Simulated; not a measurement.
The cost of calculations on MgLu2Al

The system is a crystal of composition MgLu2Al. A relaxation of cell and atoms at the r²SCAN level (4 atoms, 12×12×12 k mesh) took 1.7 min, on 1 thread of an Arm Neoverse V1.

Starting cell: 4 atoms, space group Fm-3m, edges of 5.067 Å, angles of 60°, 23.00 Å³ per atom. Relaxations of cell and atoms, computed with an electronic-structure code. Settings: a 12×12×12 k mesh; no spin polarisation. Each run used 1 thread of an Arm Neoverse V1.

Method  Basis        Relaxed volume (Å³/atom)  Gap (eV)  Wall time
PBE     PAW, 420 eV  23.22                     none      73 s
r²SCAN  PAW, 500 eV  22.90                     none      1.7 min

No cost ratio is given, since the runs differ in settings.

The r²SCAN run was launched with:
    dft run input.yaml --threads 1 --pin off --max-ram 2560MiB --backend cpu --events-out ev --progress --plain --runs-dir out

Times are wall-clock times, each measured once on a host shared with other jobs, which makes it rough. The program was a development build of December 2026, and later builds may differ in speed. Results belong to these settings; their convergence is not shown here.
